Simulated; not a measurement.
# Timings for Hf4Si: PBE and r²SCAN

The system is a crystal of composition Hf4Si. A run at the r²SCAN level (5 atoms, 12×12×12 k mesh) took 34 s, on 1 thread of an AMD EPYC 9R45 (Zen 5). Every run below took under five minutes.

Cell: 5 atoms, space group I4/mmm, edges of 8.824 Å, angles of 157.3°, 157.3° and 32.3°, 20.40 Å³ per atom. Single points with forces and stress, run with an electronic-structure code. Settings: a 12×12×12 k mesh; no spin polarisation. Hardware for each run: 1 thread of an AMD EPYC 9R45 (Zen 5).
- PBE (plane waves to 420 eV with PAW; also bands on a path, DOS, Bader charges, populations and fields on a grid): 70 s; no gap, pressure 0.0 GPa, largest force 0.001 eV/Å
- r²SCAN (plane waves to 500 eV with PAW): 34 s; no gap, pressure −1.2 GPa, largest force 0.093 eV/Å

No ratio is drawn from the two times, since the runs differ in settings.

The r²SCAN run was launched with `dft run input.yaml --threads 1 --pin off --max-ram 2560MiB --backend cpu --events-out ev --progress --plain --runs-dir out`.

Times are wall-clock times, each measured once on a host shared with other jobs, which makes it rough. The times of the program are those of a development build of December 2026. The results hold for the settings shown, and need not be converged.
